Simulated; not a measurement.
# Timings for CuAsNH5: PBE, PBE0 and more

CuAsNH5 has 8 atoms, and is taken here with a charge of +1 and with spin multiplicity 2. A run at the PBE0-D4/def2-TZVP level (154 basis functions) took 4.8 s, on 4 threads of an Arm Neoverse V1, building on an earlier run. Every run below took under ten seconds.

Neighbour distances: Cu–As 2.27 Å, Cu–N 1.82 Å, As–H 1.51 Å, N–H 1.02 Å. Single points, run with an electronic-structure code. Settings: def2-TZVP (154 functions); unrestricted; no search from other starts; started from an earlier run. Hardware for each run: 4 threads of an Arm Neoverse V1.
- PBE-D4: 3.2 s; energy −3933.27083 hartree
- r²SCAN-D4: 8.0 s; energy −3933.86762 hartree
- PBE0-D4: 4.8 s; energy −3933.33312 hartree

No ratio to PBE-D4 is drawn for r²SCAN-D4 or PBE0-D4, because of a start from an earlier run.

The PBE0-D4 run was launched with `dft run in.yaml --threads 4 --pin off --events-out ev --progress --plain --max-ram 3916MiB`.

Each time is the wall time of a single run on a shared host, where other jobs can slow it. The program was a development build of December 2026, and later builds may differ in speed. The results hold for the settings shown, and need not be converged.
